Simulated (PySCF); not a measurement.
# Timings for C2N2Tb: TPSSh and B3LYP

C2N2Tb has 5 atoms, and is taken here with a charge of +1 and with spin multiplicity 1. A run at the B3LYP level (89 basis functions) needed 2.4 s in PySCF, on 2 threads of an AMD EPYC 9R45 (Zen 5), building on an earlier run. Every run below took under ten seconds.

Neighbour distances: Tb–C 2.26 Å, C–N 1.17 Å. Single points with forces, run with PySCF 2.14.0. Settings: Tb lcecp-1-SVP with ECP54, C def2-SVP, N def2-SVP (89 functions); density fitting; 8 f electrons in the core, outside the multiplicity; started from an earlier run. Hardware for each run: 2 threads of an AMD EPYC 9R45 (Zen 5).

| Method | Energy (hartree) | HOMO–LUMO gap (eV) | Wall time |
| --- | --- | --- | --- |
| B3LYP | −221.76563 | 4.85 | 2.4 s |
| TPSSh | −221.76022 | 4.43 | 3.2 s |

No ratio is drawn from the two times, because of a start from an earlier run.

The B3LYP run was launched with `OMP_NUM_THREADS=2 python run.py`.

Times are wall-clock times, each measured once on a host shared with other jobs, which makes it rough. Results belong to these settings; their convergence is not shown here.
